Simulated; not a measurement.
# C5H10O3: results and run times by method

C5H10O3 has 18 atoms, and is taken here as neutral and with spin multiplicity 1. A run at the CCSD(T)/def2-SVP level (154 basis functions) finished in 32 s, on 8 threads of an AMD EPYC 7R43 (Zen 3).

Neighbour distances: C–O 1.25 to 1.41 Å, C–C 1.41 to 1.49 Å, C–H 1.09 to 1.31 Å. No bond of normal length joins C2H3O3 and C3H7, which come within 1.30 Å. The geometry comes from a search for a transition state. Single points, computed with an electronic-structure code. Each one ran with 8 threads of an AMD EPYC 7R43 (Zen 3).

| Method | Basis | Energy (hartree) | Dipole (D) | Wall time | Notes |
| --- | --- | --- | --- | --- | --- |
| LDA | def2-TZVPP | −418.92711 | 2.86 | 2.2 s | also forces |
| PBE-D4 | def2-TZVPP | −421.87110 | 2.80 | 2.9 s | also forces |
| B97M-V | def2-TZVPP | −422.28720 | 3.01 | 9.1 s | also forces |
| r²SCAN-D4 | def2-TZVPP | −422.13097 | 2.99 | 4.5 s | also forces |
| B3LYP-D4 | def2-TZVPP | −422.37915 | 3.14 | 6.1 s | also forces |
| PBE0-D4 | def2-TZVPP | −421.88052 | 3.15 | 6.1 s | also forces |
| ωB97M-V | def2-TZVPP | −422.17990 | 3.29 | 11 s | also forces |
| PBE-QIDH | def2-TZVPP | −421.80207 | – | 8.1 s |  |
| MP2 | def2-TZVPP | −421.41408 | – | 5.8 s |  |
| CCSD(T) | def2-SVP (154 functions) | −420.72108 | – | 32 s |  |

At the same numerical settings on the same kind of machine, r²SCAN-D4/def2-TZVPP took about 1.6 times as long as PBE-D4/def2-TZVPP, and ωB97M-V/def2-TZVPP about 3.9 times. No ratio to PBE-D4/def2-TZVPP is drawn for PBE-QIDH/def2-TZVPP, MP2/def2-TZVPP or CCSD(T)/def2-SVP, since the runs differ in settings.

The CCSD(T)/def2-SVP run was launched with `dft run input.yaml --threads 8 --pin off --max-ram 18432MiB --backend cpu --events-out ev --progress --plain --runs-dir out`.

Times are wall-clock times, each measured once on a shared host, where other jobs can slow it. The program was a development build of December 2026, and later builds may differ in speed. Unless noted, its times include a search for a lower state from other starts. Results belong to these settings; their convergence is not shown here.
